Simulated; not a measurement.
# The cost of calculations on CH4MgNSi

CH4MgNSi has 8 atoms, and is taken here with a charge of +1 and with spin multiplicity 1. A run at the CCSD(T)/def2-TZVPP level (192 basis functions) needed 57 s, on 2 threads of an Intel Xeon Platinum 8259CL (Cascade Lake). Every run below took under a minute.

Neighbour distances include: Mg–Si 2.74 Å, Si–C 1.80 Å, C–N 1.32 Å, Mg–H 1.67 Å. Single points, computed with an electronic-structure code. Settings: def2-TZVPP (192 functions). Hardware for each run: 2 threads of an Intel Xeon Platinum 8259CL (Cascade Lake).
- PBE-D4: 2.8 s; energy −584.17794 hartree
- r²SCAN-D4: 4.1 s; energy −584.44838 hartree
- B3LYP-D4: 3.2 s; energy −584.61489 hartree
- PBE0-D4: 3.3 s; energy −584.22281 hartree, HOMO–LUMO gap 3.13 eV
- ωB97M-V: 9.5 s; energy −584.48619 hartree
- CCSD(T) (8 frozen orbitals): 57 s; energy −583.65492 hartree, correlation energy −0.72490 hartree

On like hardware and at like settings, r²SCAN-D4 took about 1.4 times as long as PBE-D4, ωB97M-V about 3.4 times and CCSD(T) about 20 times.

The CCSD(T) run was launched with `dft run in.yaml --threads 2 --pin off --events-out ev --progress --plain --max-ram 4352MiB`.

Times are wall-clock times, each measured once on a host shared with other jobs, which makes it rough. The program was a development build of December 2026, and later builds may differ in speed. Unless noted, its times include a search for a lower state from other starts. Results belong to these settings; their convergence is not shown here.
